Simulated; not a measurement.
# How long does PBE0 take for C2H3BrLi?

C2H3BrLi (SMILES C=[CH][Li-][Br]) has 7 atoms, and is taken here with a charge of −1 and with spin multiplicity 3, which need not be its ground state. A run at the PBE0/def2-TZVPD level (175 basis functions) took 24 s, on 2 threads of an Arm Neoverse V2. Every run below took under a minute.

Neighbour distances: Li–Br 2.36 Å, C–C 1.35 Å, Li–C 2.04 Å, C–H 1.10 to 1.11 Å. Single point, run with an electronic-structure code. Settings: def2-TZVPD (175 functions); unrestricted. PBE0 took 24 s on 2 threads of an Arm Neoverse V2. Result: energy −2659.25883 hartree.

Another geometry was used too. Neighbour distances: Li–Br 2.35 Å, C–C 1.33 Å, Li–C 1.96 Å, C–H 1.09 to 1.11 Å. Single point, run with an electronic-structure code. Settings: def2-SVPD (117 functions); unrestricted; no search from other starts. r²SCAN-D4 took 5.1 s on 2 threads of an Arm Neoverse V2. Result: energy −2659.21596 hartree.

The PBE0/def2-TZVPD run was launched with `dft run input.yaml --threads 2 --pin off --max-ram 4350MiB --events-out events.jsonl --progress --plain --runs-dir runs`.

Times are wall-clock times, each measured once on a host shared with other jobs, which makes it rough. The program was a development build of December 2026, and later builds may differ in speed. Unless noted, its times include a search for a lower state from other starts. The results hold for the settings shown, and need not be converged.
